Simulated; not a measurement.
# How long does CCSDT(Q) take for GeSiNH?

GeSiNH has 4 atoms, and is taken here with a charge of +1 and with spin multiplicity 2. A run at the CCSDT(Q)/cc-pVDZ level (64 basis functions) needed 1.9 min, on 1 thread of an Arm Neoverse V1. Every run below took under five minutes.

Neighbour distances: Ge–N 1.87 Å, Si–N 1.68 Å, N–H 1.06 Å. Single points, computed with an electronic-structure code. Settings: cc-pVDZ (64 functions). Each one ran with 1 thread of an Arm Neoverse V1.

| Method | Energy (hartree) | Correlation energy (hartree) | Wall time | Notes |
| --- | --- | --- | --- | --- |
| BLYP | −2421.56505 | – | 10 s | unrestricted |
| PBE | −2420.98050 | – | 10 s | unrestricted |
| r²SCAN | −2421.42466 | – | 20 s | unrestricted |
| HF | −2419.01179 | – | 10 s | unrestricted |
| B3LYP | −2421.56594 | – | 9.5 s | unrestricted |
| PBE0 | −2421.04858 | – | 7.0 s | unrestricted |
| ωB97M-V | −2421.35672 | – | 35 s | unrestricted |
| B2PLYP | −2420.90957 | – | 12 s | 20 frozen orbitals; unrestricted |
| MP2 | −2419.29871 | −0.29073 | 3.0 s | 20 frozen orbitals; restricted open-shell; no search from other starts; also forces |
| RPA@PBE | −2419.47658 | −0.51170 | 15 s | 20 frozen orbitals; unrestricted |
| MRCISD+Q(9,9) | −2419.34059 | – | 74 s | frozen core; restricted open-shell |
| CCSD(T) | −2419.34270 | −0.33091 | 41 s | 20 frozen orbitals; unrestricted |
| CCSDT(Q) | −2419.34594 | −0.33414 | 1.9 min | 20 frozen orbitals; unrestricted |

No ratio to PBE is drawn for the higher levels, because of different settings or searches for a lower state. CCSDT(Q) lies 3.24 millihartree below CCSD(T). The T1 diagnostic reaches 0.056, so coupled cluster is less dependable here than usual.

The CCSDT(Q) run was launched with `dft run in.yaml --threads 1 --pin off --events-out ev --progress --plain --max-ram 2393MiB`.

Times are wall-clock times, each measured once on a host shared with other jobs, which makes it rough. The times of the program are those of a development build of December 2026. Unless noted, its times include a search for a lower state from other starts. The results hold for the settings shown, and need not be converged.
